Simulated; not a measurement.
# Al4Sb3: results and run times by method

Al4Sb3 has 7 atoms, and is taken here as neutral and with spin multiplicity 4, which need not be its ground state. A run at the B2PLYP/STO-3G level (117 basis functions) finished in 1.9 min, on 4 threads of an Arm Neoverse V1.

Neighbour distances: Al–Sb 2.57 Å, Al–Al 2.78 Å. No bond of normal length joins Al3Sb3 and Al, which come within 3.22 Å. Single point with forces, computed with an electronic-structure code. Settings: STO-3G (117 functions); unrestricted. B2PLYP (74 frozen orbitals) took 1.9 min on 4 threads of an Arm Neoverse V1. Result: energy −19716.31246 hartree.

The starting geometry is the same as above. Geometry optimisation, computed with an electronic-structure code. Settings: def2-SVP (150 functions); unrestricted; no search from other starts; core potential. PBE-D4 took 83 s on 4 threads of an Arm Neoverse V1. Result: energy −1689.78368 hartree, dipole 0.47 D.

The B2PLYP/STO-3G run was launched with `dft run in.yaml --threads 4 --pin off --events-out ev --progress --plain --max-ram 6963MiB`.

Times are wall-clock times, each measured once on a host shared with other jobs, which makes it rough. The program was a development build of December 2026, and later builds may differ in speed. Unless noted, its times include a search for a lower state from other starts. The results hold for the settings shown, and need not be converged.
